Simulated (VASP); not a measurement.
# What PBE and r²SCAN cost for ReTc

The system is a crystal of composition ReTc. A run at the r²SCAN level (2 atoms, 14×14×8 k mesh) finished in 2.5 min in VASP, with 1 MPI rank on an Intel Xeon.

Cell: 2 atoms, space group P-6m2, edges of 2.749, 2.749 and 4.440 Å, angles of 90°, 90° and 120°, 14.53 Å³ per atom. Single points with forces and stress, computed with VASP 6.6.1. Settings: no spin polarisation.

| Method | Basis | k mesh | Gap (eV) | Pressure (GPa) | Wall time | Hardware |
| --- | --- | --- | --- | --- | --- | --- |
| PBE | PAW (Re, Tc_pv), 600 eV | 15×15×8 | none | 3.6 | 37 s | 1 MPI rank, Intel Xeon Platinum 8488C (Sapphire Rapids) |
| PBEsol | PAW (Re, Tc_pv), 600 eV | 15×15×8 | none | −6.0 | 35 s | 1 MPI rank, Intel Xeon Platinum 8488C (Sapphire Rapids) |
| r²SCAN | PAW (Re, Tc_pv), 660 eV | 14×14×8 | none | −1.3 | 2.5 min | 1 MPI rank, Intel Xeon |

No ratio to PBE is drawn for r²SCAN, since the runs differ in hardware and settings. The time of r²SCAN includes a first step with PBE, which took 46 s.

Each step of the r²SCAN run was launched with `mpirun -np 1 vasp_std > vasp.out`.

Each time is the wall time of a single run on a shared host, where other jobs can slow it. Results belong to these settings; their convergence is not shown here.
